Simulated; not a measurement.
# The cost of calculations on BSnSiH2Cl

BSnSiH2Cl has 6 atoms, and is taken here with a charge of +1 and with spin multiplicity 2. A run at the r²SCAN-D4/def2-SVP level (86 basis functions) needed 3.6 s, on 2 threads of an Intel Xeon Platinum 8259CL (Cascade Lake). Every run below took under ten seconds.

Neighbour distances: Sn–Cl 2.33 Å, Sn–Si 2.86 Å, B–Si 1.92 Å, B–H 1.17 Å. Single points, run with an electronic-structure code. Settings: unrestricted. Each run used 2 threads of an Intel Xeon Platinum 8259CL (Cascade Lake).

| Method | Basis | Energy (hartree) | Wall time | Notes |
| --- | --- | --- | --- | --- |
| r²SCAN-D4 | def2-SVP (86 functions) | −989.48288 | 3.6 s | no search from other starts; core potential |
| HF | STO-3G (52 functions) | −6728.83859 | 5.1 s |  |

No ratio is drawn from the two times, since the runs differ in settings. ⟨S²⟩ of the unrestricted determinant reaches 0.91, against 0.75 for a pure spin state.

The r²SCAN-D4/def2-SVP run was launched with `dft run input.yaml --threads 2 --pin off --max-ram 4350MiB --events-out events.jsonl --progress --plain --runs-dir runs`.

Times are wall-clock times, each measured once on a shared host, where other jobs can slow it. The program was a development build of December 2026, and later builds may differ in speed. Unless noted, its times include a search for a lower state from other starts. The results hold for the settings shown, and need not be converged.
